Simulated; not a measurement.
# The cost of calculations on Si2N2H8O

Si2N2H8O (SMILES N[SiH2][SiH](N)O) has 13 atoms, and is taken here as neutral and with spin multiplicity 1. A run at the CCSD(T)/def2-TZVPP level (289 basis functions) needed 67 s, on 4 threads of an AMD EPYC 9R45 (Zen 5).

Neighbour distances include: Si–Si 2.35 Å, Si–O 1.66 Å, Si–N 1.71 to 1.74 Å, Si–H 1.49 to 1.50 Å. Single points, computed with an electronic-structure code. Hardware for each run: 4 threads of an AMD EPYC 9R45 (Zen 5).

| Method | Basis | Energy (hartree) | Correlation energy (hartree) | HOMO–LUMO gap (eV) | Dipole (D) | Wall time | Notes |
| --- | --- | --- | --- | --- | --- | --- | --- |
| LDA | def2-TZVPP (289 functions) | −764.93787 | – | 4.63 | – | 0.60 s |  |
| revPBE-D4 | def2-TZVPP (289 functions) | −768.57728 | – | 4.79 | – | 0.90 s |  |
| B97M-V | def2-TZVPP (289 functions) | −768.54552 | – | 5.21 | – | 2.9 s |  |
| r²SCAN-D4 | def2-TZVPP (289 functions) | −768.58677 | – | 5.37 | 2.99 | 1.8 s | also forces |
| HSE06-D4 | def2-TZVPP (289 functions) | −768.26655 | – | 6.07 | – | 1.5 s |  |
| PBE0-D4 | def2-TZVPP (289 functions) | −768.28979 | – | 6.84 | – | 1.4 s |  |
| ωB97X-V | def2-TZVPP (289 functions) | −768.58457 | – | 11.11 | – | 3.0 s |  |
| B2PLYP | def2-TZVPP (289 functions) | −768.35805 | – | – | – | 2.5 s | 13 frozen orbitals |
| MP2 | def2-QZVPP (551 functions) | −767.51955 | −0.99032 | – | – | 10 s | 13 frozen orbitals |
| RPA@PBE | def2-TZVPP (289 functions) | −767.95733 | −1.52201 | – | – | 2.2 s | 13 frozen orbitals |
| CCSD(T) | def2-TZVPP (289 functions) | −767.50319 | −1.00198 | – | – | 67 s | 13 frozen orbitals |

On like hardware and at like settings, B2PLYP/def2-TZVPP took about 0.86 times as long as B97M-V/def2-TZVPP, RPA@PBE/def2-TZVPP about 0.79 times and CCSD(T)/def2-TZVPP about 24 times. A ratio under one can come from fewer iterations or a quieter host. No ratio to B97M-V/def2-TZVPP is drawn for MP2/def2-QZVPP, since the runs differ in settings.

The CCSD(T)/def2-TZVPP run was launched with `dft run in.yaml --threads 4 --pin off --events-out ev --progress --plain --max-ram 10444MiB`.

Each time is the wall time of a single run on a shared host, where other jobs can slow it. The program was a development build of December 2026, and later builds may differ in speed. Unless noted, its times include a search for a lower state from other starts. Results belong to these settings; their convergence is not shown here.
